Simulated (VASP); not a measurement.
# The cost of calculations on V

The system is a slab of composition V. A run at the r²SCAN level (1 atom, 8×8×1 k mesh) needed 2.7 min in VASP, with 1 MPI rank on an Intel Xeon 6975P-C (Granite Rapids).

Cell: 1 atom, edges of 2.680, 2.680 and 14.000 Å, angles of 90°, 90° and 120°. Single points with populations, run with VASP 6.6.1. Settings: plane waves to 520 eV with PAW (V_sv); spin-polarised.
- PBE (12×12×1 mesh; also fields on a grid): 71 s with 1 MPI rank on an Intel Xeon 6975P-C (Granite Rapids); no gap, net moment 0.00 μB
- PBEsol (23×23×1 mesh; total moment held): 2.1 min with 1 MPI rank on an Intel Xeon Platinum 8375C (Ice Lake); net moment 0.90 μB

No ratio is drawn from the two times, since the runs differ in hardware and settings.

Another structure of this composition: 1 atom, edges of 2.841, 2.841 and 14.000 Å, angles of 90°, 90° and 120°. Single point with populations, computed with VASP 6.6.1. Settings: plane waves to 520 eV with PAW (V_sv); an 8×8×1 k mesh; spin-polarised. r²SCAN took 2.7 min with 1 MPI rank on an Intel Xeon 6975P-C (Granite Rapids). Result: no gap.

The time of r²SCAN includes a first step with PBE, which took 42 s. A busy host probably lengthened the run of r²SCAN.

Each step of the r²SCAN run was launched with `mpirun -np 1 vasp_std > vasp.out`.

Each time is the wall time of a single run on a host shared with other jobs, which makes it rough. The results hold for the settings shown, and need not be converged.
